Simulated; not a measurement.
# The cost of calculations on GeSi3O8

The system is a periodic cell of composition GeSi3O8. A run at the r²SCAN level (72 atoms, 1×1×1 shifted k mesh) needed 20 s, on one NVIDIA H100 GPU and 2 threads of an AMD EPYC 7R13 (Zen 3). Every run below took under a minute.

Cell: 72 atoms, space group P1, edges of 9.929, 9.917 and 10.965 Å, angles of 90°, 90° and 120°, 12.99 Å³ per atom. Single point with forces, populations, fields on a grid and analysis of states, run with an electronic-structure code. Settings: plane waves to 500 eV with PAW; a 1×1×1 shifted k mesh; no spin polarisation; symmetry off. r²SCAN took 20 s on one NVIDIA H100 GPU and 2 threads of an AMD EPYC 7R13 (Zen 3). Result: gap 5.82 eV, largest force 0.280 eV/Å.

Starting cell: 72 atoms, space group P1, edges of 9.922, 9.922 and 11.009 Å, angles of 90°, 90° and 120°, 13.04 Å³ per atom. Relaxation of the atoms and part of the cell, computed with an electronic-structure code. Further output: populations. Settings: plane waves to 420 eV with PAW; a 1×1×1 shifted k mesh; no spin polarisation; symmetry off. PBEsol took 46 s on one NVIDIA H100 GPU and 2 threads of an AMD EPYC 7R13 (Zen 3). Result: relaxed volume 12.99 Å³/atom, gap 5.05 eV.

The r²SCAN run was launched with `dft run in.yaml --threads 2 --pin off --max-ram 30400MiB --runs-dir r --events-out ev --progress --plain --backend cuda --devices 0, --max-vram 18GiB`.

Each time is the wall time of a single run on a host shared with other jobs, which makes it rough. Other jobs may have used the GPU too. The times of the program are those of a development build of December 2026. Gaps are read on the k mesh, which can miss the band edges. The 1×1×1 mesh is coarse, and a denser one would cost more. Results belong to these settings; their convergence is not shown here.
